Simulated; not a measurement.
# CH5GaOS at 12 levels of theory: results, times and hardware

CH5GaOS has 9 atoms, and is taken here as neutral and with spin multiplicity 1. A run at the CCSD(T)/def2-TZVPP level (222 basis functions) needed 2.1 min, on 4 threads of an Intel Xeon at 2.5 GHz.

Neighbour distances include: Ga–S 2.19 Å, Ga–O 1.78 Å, C–O 1.40 Å, Ga–H 1.55 Å. The geometry need not be a minimum. Single points, computed with an electronic-structure code. Each one ran with 4 threads of an Intel Xeon at 2.5 GHz.

| Method | Basis | Energy (hartree) | Correlation energy (hartree) | HOMO–LUMO gap (eV) | Wall time | Notes |
| --- | --- | --- | --- | --- | --- | --- |
| BLYP-D4 | def2-TZVPP (222 functions) | −2439.53750 | – | – | 3.0 s |  |
| PBE-D4 | def2-TZVPP (222 functions) | −2438.89726 | – | – | 3.1 s |  |
| B97M-V | def2-TZVPP (222 functions) | −2439.00188 | – | – | 11 s |  |
| r²SCAN-D4 | def2-TZVPP (222 functions) | −2439.39585 | – | – | 6.0 s |  |
| HF | STO-3G (42 functions) | −2408.25650 | – | – | 0.71 s |  |
| B3LYP-D4 | def2-TZVPP (222 functions) | −2439.57734 | – | – | 4.2 s |  |
| PBE0-D4 | def2-TZVPP (222 functions) | −2438.97492 | – | 6.66 | 4.9 s |  |
| ωB97M-V | def2-TZVPP (222 functions) | −2439.31578 | – | – | 11 s |  |
| PBE-QIDH | def2-TZVPP (222 functions) | −2438.53327 | – | – | 8.6 s | 16 frozen orbitals |
| MP2 | def2-QZVPP (423 functions) | −2437.70439 | −1.11250 | – | 39 s | 16 frozen orbitals |
| RPA@PBE | def2-TZVPP (222 functions) | −2437.78842 | −1.32398 | – | 7.5 s | 16 frozen orbitals |
| CCSD(T) | def2-TZVPP (222 functions) | −2437.41851 | −0.88397 | – | 2.1 min | 16 frozen orbitals |

At the same numerical settings on the same kind of machine, PBE-QIDH/def2-TZVPP took about 2.7 times as long as PBE-D4/def2-TZVPP, RPA@PBE/def2-TZVPP about 2.4 times and CCSD(T)/def2-TZVPP about 40 times. No ratio to PBE-D4/def2-TZVPP is drawn for MP2/def2-QZVPP, since the runs differ in settings.

Neighbour distances at the start include: Ga–S 2.21 Å, Ga–O 1.74 Å, C–O 1.42 Å, Ga–H 1.55 Å. Geometry optimisation, run with an electronic-structure code. Settings: def2-TZVP (177 functions). PBE0-D4 took 20 s on one NVIDIA H100 GPU and 2 threads of an AMD EPYC 7R13 (Zen 3). Result: energy −2438.97302 hartree, dipole 1.48 D.

The CCSD(T)/def2-TZVPP run was launched with `dft run in.yaml --threads 4 --pin off --events-out ev --progress --plain --max-ram 9574MiB`.

Each time is the wall time of a single run on a shared host, where other jobs can slow it. Other jobs may have used the GPU too. The times of the program are those of a development build of December 2026. Unless noted, its times include a search for a lower state from other starts. Results belong to these settings; their convergence is not shown here.
